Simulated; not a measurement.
# SiN2H: results and run times by method

SiN2H (SMILES N#[N+][SiH]) has 4 atoms, and is taken here with a charge of +1 and with spin multiplicity 3, which need not be its ground state. A run at the PBE0/def2-TZVPD level (126 basis functions) finished in 4.2 s, on 1 thread of an Arm Neoverse V2. Every run below took under ten seconds.

Neighbour distances: Si–N 1.68 Å, N–N 1.15 Å, Si–H 1.44 Å. Single points, run with an electronic-structure code. Settings: unrestricted. Each one ran with 1 thread of an Arm Neoverse V2.
- r²SCAN-D4 (def2-SVP, 51 functions; no search from other starts): 1.8 s; energy −398.91810 hartree
- HF (STO-3G, 20 functions): 0.14 s; energy −393.37321 hartree

No cost ratio is given, since the runs differ in settings. ⟨S²⟩ of the unrestricted determinant reaches 2.34, against 2.00 for a pure spin state.

Another geometry was used too. Neighbour distances: Si–N 2.17 Å, N–N 1.10 Å, Si–H 1.51 Å. Single point, run with an electronic-structure code. Settings: def2-TZVPD (126 functions); unrestricted. PBE0 took 4.2 s on 1 thread of an Arm Neoverse V2. Result: energy −398.98066 hartree.

The PBE0/def2-TZVPD run was launched with `dft run input.yaml --threads 1 --pin off --max-ram 2610MiB --events-out events.jsonl --progress --plain --runs-dir runs`.

Times are wall-clock times, each measured once on a host shared with other jobs, which makes it rough. The program was a development build of December 2026, and later builds may differ in speed. Unless noted, its times include a search for a lower state from other starts. Results belong to these settings; their convergence is not shown here.
